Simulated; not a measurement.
# CH3F2Ge: results and run times by method

CH3F2Ge (SMILES [CH3][Ge+]([F])[F]) has 7 atoms, and is taken here with a charge of +1 and with spin multiplicity 3, which need not be its ground state. A run at the PBE0/def2-TZVPD level (198 basis functions) needed 48 s, on 2 threads of an Arm Neoverse V1.

Neighbour distances: Ge–F 1.68 Å, Ge–C 1.90 Å, C–H 1.10 Å. Single point, run with an electronic-structure code. Settings: def2-TZVPD (198 functions); unrestricted. PBE0 took 48 s on 2 threads of an Arm Neoverse V1. Result: energy −2315.71325 hartree.

Another geometry was used too. Neighbour distances: Ge–F 1.70 Å, Ge–C 2.02 Å, C–H 1.10 Å. Single point, run with an electronic-structure code. Settings: def2-SVP (89 functions); unrestricted; no search from other starts. r²SCAN-D4 took 2.7 s on 2 threads of an Arm Neoverse V1. Result: energy −2315.56087 hartree.

The PBE0/def2-TZVPD run was launched with `dft run input.yaml --threads 2 --pin off --max-ram 4350MiB --events-out events.jsonl --progress --plain --runs-dir runs`.

Each time is the wall time of a single run on a shared host, where other jobs can slow it. The times of the program are those of a development build of December 2026. Unless noted, its times include a search for a lower state from other starts. The results hold for the settings shown, and need not be converged.
